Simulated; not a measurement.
# How long does r²SCAN take for C2HInO?

C2HInO (SMILES [C-]1=C[O][In+]1) has 5 atoms, and is taken here as neutral and with spin multiplicity 1. A run at the r²SCAN-D4/def2-SVP level (73 basis functions) needed 2.2 s, on 1 thread of an Arm Neoverse V1. Every run below took under ten seconds.

Neighbour distances include: In–O 2.27 Å, In–C 2.37 Å, C–O 1.38 Å, C–C 1.29 Å. Single points, computed with an electronic-structure code. Each run used 1 thread of an Arm Neoverse V1.

| Method | Basis | Energy (hartree) | Wall time | Notes |
| --- | --- | --- | --- | --- |
| r²SCAN-D4 | def2-SVP (73 functions) | −341.91258 | 2.2 s | no search from other starts; core potential |
| HF | STO-3G (43 functions) | −5831.91868 | 0.54 s |  |

No cost ratio is given, since the runs differ in settings.

The r²SCAN-D4/def2-SVP run was launched with `dft run input.yaml --threads 1 --pin off --max-ram 2610MiB --events-out events.jsonl --progress --plain --runs-dir runs`.

Times are wall-clock times, each measured once on a shared host, where other jobs can slow it. The program was a development build of December 2026, and later builds may differ in speed. Unless noted, its times include a search for a lower state from other starts. Results belong to these settings; their convergence is not shown here.
